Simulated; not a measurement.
# Timings for CH6AlGaSn: HF and r²SCAN

CH6AlGaSn has 10 atoms, and is taken here as neutral and with spin multiplicity 1. A run at the r²SCAN-D4/def2-SVP level (120 basis functions) took 3.6 s, on 2 threads of an Arm Neoverse V1.

Neighbour distances include: Al–Sn 2.81 Å, Sn–C 2.42 Å, Ga–Al 2.97 Å, Ga–C 2.34 Å. Single points, computed with an electronic-structure code. Each run used 2 threads of an Arm Neoverse V1.
- r²SCAN-D4 (def2-SVP, 120 functions; no search from other starts; core potential): 3.6 s; energy −2422.89910 hartree
- HF (STO-3G, 65 functions): 4.8 s; energy −8143.86904 hartree

No cost ratio is given, since the runs differ in settings.

The r²SCAN-D4/def2-SVP run was launched with `dft run input.yaml --threads 2 --pin off --max-ram 4350MiB --events-out events.jsonl --progress --plain --runs-dir runs`.

Times are wall-clock times, each measured once on a shared host, where other jobs can slow it. The times of the program are those of a development build of December 2026. Unless noted, its times include a search for a lower state from other starts. Results belong to these settings; their convergence is not shown here.
